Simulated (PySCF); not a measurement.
# What M06 and PBE0 cost for C6H9

C6H9 (SMILES [CH]1C=CCCC1) has 15 atoms, and is taken here as neutral and with spin multiplicity 2. A run at the PBE0-D3(BJ)/def2-TZVP level (240 basis functions) finished in 22 s in PySCF, on 1 thread of an Intel Xeon at 2.6 GHz.

Neighbour distances: C–C 1.39 to 1.53 Å, C–H 1.09 to 1.11 Å. Single points, run with PySCF 2.14.0 (with in-house routines). Settings: def2-TZVP (240 functions); unrestricted; density fitting. Each one ran with 1 thread of an Intel Xeon at 2.6 GHz.

| Method | Energy (hartree) | Dipole (D) | Wall time |
| --- | --- | --- | --- |
| M06 | −233.89577 | 0.49 | 53 s |
| M06-2X | −233.97031 | 0.54 | 56 s |
| PBE0-D3(BJ) | −233.81266 | 0.51 | 22 s |

No ratio to M06 is drawn for PBE0-D3(BJ), since the runs differ in settings.

Each time is the wall time of a single run on a host shared with other jobs, which makes it rough. The results hold for the settings shown, and need not be converged.
